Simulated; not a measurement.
# C2H6B2Cl4S2 at 3 levels of theory: results, times and hardware

C2H6B2Cl4S2 has 16 atoms, and is taken here with a charge of +1 and with spin multiplicity 2. A run at the PBE0-D4/def2-TZVP level (382 basis functions) took 8.0 s, on one NVIDIA H100 GPU and 2 threads of an AMD EPYC 7R13 (Zen 3). Every run below took under ten seconds.

Neighbour distances: B–Cl 1.80 to 1.81 Å, C–S 1.83 Å, B–S 2.01 Å, C–H 1.11 Å. Single points, run with an electronic-structure code. Settings: def2-TZVP (382 functions); unrestricted; no search from other starts. Each one ran with one NVIDIA H100 GPU and 2 threads of an AMD EPYC 7R13 (Zen 3).
- PBE-D4 (started from an earlier run): 5.0 s; energy −2765.47464 hartree
- BHLYP-D4 (started from an earlier run): 4.8 s; energy −2766.63623 hartree
- PBE0-D4: 8.0 s; energy −2765.68829 hartree

No ratio to PBE-D4 is drawn for BHLYP-D4 or PBE0-D4, because of different settings or a start from an earlier run.

The PBE0-D4 run was launched with `dft run in.yaml --threads 2 --pin off --events-out ev --progress --plain --max-ram 22528MiB --backend cuda --devices 0, --max-vram 18GiB`.

Each time is the wall time of a single run on a host shared with other jobs, which makes it rough. Other jobs may have used the GPU too. The times of the program are those of a development build of December 2026. The results hold for the settings shown, and need not be converged.
